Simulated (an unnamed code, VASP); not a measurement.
# The cost of calculations on WMo2

The system is a crystal of composition WMo2. A relaxation of cell and atoms at the r²SCAN level (6 atoms, 12×12×8 k mesh) took 7.8 min in the unnamed code, on 1 thread of an Intel Xeon at 2.5 GHz (Skylake/Cascade Lake).

Starting cell: 6 atoms, space group P-3m1, edges of 4.464, 4.464 and 5.467 Å, angles of 90°, 90° and 120°, 15.72 Å³ per atom. Relaxation of cell and atoms, run with the unnamed code. Settings: plane waves to 500 eV with PAW; a 12×12×8 k mesh; no spin polarisation. r²SCAN took 7.8 min on 1 thread of an Intel Xeon at 2.5 GHz (Skylake/Cascade Lake). Result: relaxed volume 15.72 Å³/atom, no gap.

Starting cell: 3 atoms, space group P-3m1, edges of 4.486, 4.486 and 2.733 Å, angles of 90°, 90° and 120°, 15.88 Å³ per atom. Relaxation of cell and atoms, computed with VASP 6.6.1. Settings: plane waves to 600 eV with PAW (Mo_sv, W_sv); a 12×12×16 k mesh; no spin polarisation; PBE. Result: relaxed volume 15.93 Å³/atom, no gap.

The r²SCAN run was launched with `dft run input.yaml --threads 1 --pin off --max-ram 2560MiB --backend cpu --events-out ev --progress --plain --runs-dir out`.

Times are wall-clock times, each measured once on a shared host, where other jobs can slow it. The times of the unnamed code are those of a development build of December 2026. Results belong to these settings; their convergence is not shown here.
